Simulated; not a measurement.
# How long does RPA@PBE take for Si4O8?

Si4O8 has 12 atoms, and is taken here as neutral and with spin multiplicity 1. A run at the RPA@PBE/def2-SVP level (184 basis functions) finished in 5.5 s, on 4 threads of an Arm Neoverse V1, building on an earlier run.

Neighbour distances: Si–Si 2.39 Å, Si–O 1.53 to 1.71 Å. Single points, computed with an electronic-structure code. Settings: no search from other starts. Hardware for each run: 4 threads of an Arm Neoverse V1.

| Method | Basis | Energy (hartree) | Correlation energy (hartree) | HOMO–LUMO gap (eV) | Wall time | Notes |
| --- | --- | --- | --- | --- | --- | --- |
| PBE-D4 | def2-SVP (184 functions) | −1758.18823 | – | 3.81 | 2.9 s | started from an earlier run |
| r²SCAN-D4 | def2-TZVP (396 functions) | −1760.21273 | – | 4.34 | 15 s | started from an earlier run |
| HF | STO-3G (76 functions) | −1733.22506 | – | 14.36 | 0.70 s |  |
| B3LYP-D4 | def2-TZVP (396 functions) | −1760.66840 | – | 5.65 | 16 s | started from an earlier run |
| PBE0-D4 | def2-SVP (184 functions) | −1758.24978 | – | 6.30 | 4.4 s | started from an earlier run |
| MP2 | def2-SVP (184 functions) | −1755.99423 | −1.80268 | – | 3.9 s | 28 frozen orbitals; started from an earlier run |
| RPA@PBE | def2-SVP (184 functions) | −1756.67652 | −2.64108 | – | 5.5 s | 28 frozen orbitals; started from an earlier run |

No ratio to PBE-D4/def2-SVP is drawn for the higher levels, because of different settings or a start from an earlier run.

The RPA@PBE/def2-SVP run was launched with `dft run in.yaml --threads 4 --pin off --events-out ev --progress --plain --max-ram 6963MiB`.

Times are wall-clock times, each measured once on a shared host, where other jobs can slow it. The program was a development build of December 2026, and later builds may differ in speed. Results belong to these settings; their convergence is not shown here.
